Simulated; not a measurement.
# What PBE and PBE0 cost for C2H10O3Si2Ti

C2H10O3Si2Ti has 18 atoms, and is taken here as neutral and with spin multiplicity 3, which need not be its ground state. A run at the PBE0-D4/def2-TZVP level (334 basis functions) finished in 14 s, on one NVIDIA H100 GPU and 2 threads of an AMD EPYC 7R13 (Zen 3).

Neighbour distances include: Ti–Si 3.18 Å, Ti–O 1.80 Å, Ti–C 2.07 Å, Si–O 1.68 to 1.69 Å. Single points, computed with an electronic-structure code. Settings: def2-TZVP (334 functions); unrestricted; no search from other starts. Each one ran with one NVIDIA H100 GPU and 2 threads of an AMD EPYC 7R13 (Zen 3).

| Method | Energy (hartree) | Wall time | Notes |
| --- | --- | --- | --- |
| PBE-D4 | −1735.82601 | 11 s | started from an earlier run |
| r²SCAN-D4 | −1736.45708 | 13 s | started from an earlier run |
| PBE0-D4 | −1735.90118 | 14 s |  |

No ratio to PBE-D4 is drawn for r²SCAN-D4 or PBE0-D4, because of different settings or a start from an earlier run.

The PBE0-D4 run was launched with `dft run in.yaml --threads 2 --pin off --events-out ev --progress --plain --max-ram 32768MiB --backend cuda --devices 0, --max-vram 18GiB`.

Each time is the wall time of a single run on a shared host, where other jobs can slow it. Other jobs may have used the GPU too. The times of the program are those of a development build of December 2026. Results belong to these settings; their convergence is not shown here.
